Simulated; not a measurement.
Timings for SbNH7: PBE, CCSD(T) and more

SbNH7 (SMILES [NH4+].[SbH3]) has 9 atoms, and is taken here with a charge of +1 and with spin multiplicity 1. A run at the CCSD(T)/def2-TZVPPD level (212 basis functions) took 60 s, on 4 threads of an Arm Neoverse V1.

Neighbour distances: Sb–H 1.72 to 1.74 Å, N–H 1.02 to 1.04 Å. No bond of normal length joins NH4 and SbH3, which come within 1.74 Å. Single points, computed with an electronic-structure code. Settings: core potential. Hardware for each run: 4 threads of an Arm Neoverse V1.

Method     Basis                        Energy (hartree)  Correlation energy (hartree)  HOMO–LUMO gap (eV)  Wall time  Notes
PBE-D4     def2-TZVPPD (212 functions)  −298.88644        –                             –                   1.4 s
revPBE-D4  def2-TZVPPD (212 functions)  −299.01155        –                             –                   1.3 s
B97M-V     def2-TZVPPD (212 functions)  −298.95939        –                             –                   6.5 s
r²SCAN-D4  def2-TZVPPD (212 functions)  −299.02635        –                             –                   2.6 s
HSE06-D4   def2-TZVPPD (212 functions)  −298.90077        –                             –                   1.8 s
PBE0-D4    def2-TZVPPD (212 functions)  −298.90652        –                             6.51                1.6 s
ωB97M-V    def2-TZVPPD (212 functions)  −298.87769        –                             –                   5.0 s
B2PLYP     def2-TZVPPD (212 functions)  −298.70514        –                             –                   3.4 s      5 frozen orbitals
MP2        def2-QZVPPD (382 functions)  −298.41894        −0.85910                      –                   10 s       5 frozen orbitals
CCSD(T)    def2-TZVPPD (212 functions)  −298.20366        −0.64845                      –                   60 s       5 frozen orbitals

At the same numerical settings on the same kind of machine, ωB97M-V/def2-TZVPPD took about 3.7 times as long as PBE-D4/def2-TZVPPD, B2PLYP/def2-TZVPPD about 2.5 times and CCSD(T)/def2-TZVPPD about 44 times. No ratio to PBE-D4/def2-TZVPPD is drawn for MP2/def2-QZVPPD, since the runs differ in settings.

The CCSD(T)/def2-TZVPPD run was launched with:
    dft run in.yaml --threads 4 --pin off --events-out ev --progress --plain --max-ram 9574MiB

Each time is the wall time of a single run on a shared host, where other jobs can slow it. The times of the program are those of a development build of December 2026. Unless noted, its times include a search for a lower state from other starts. Results belong to these settings; their convergence is not shown here.
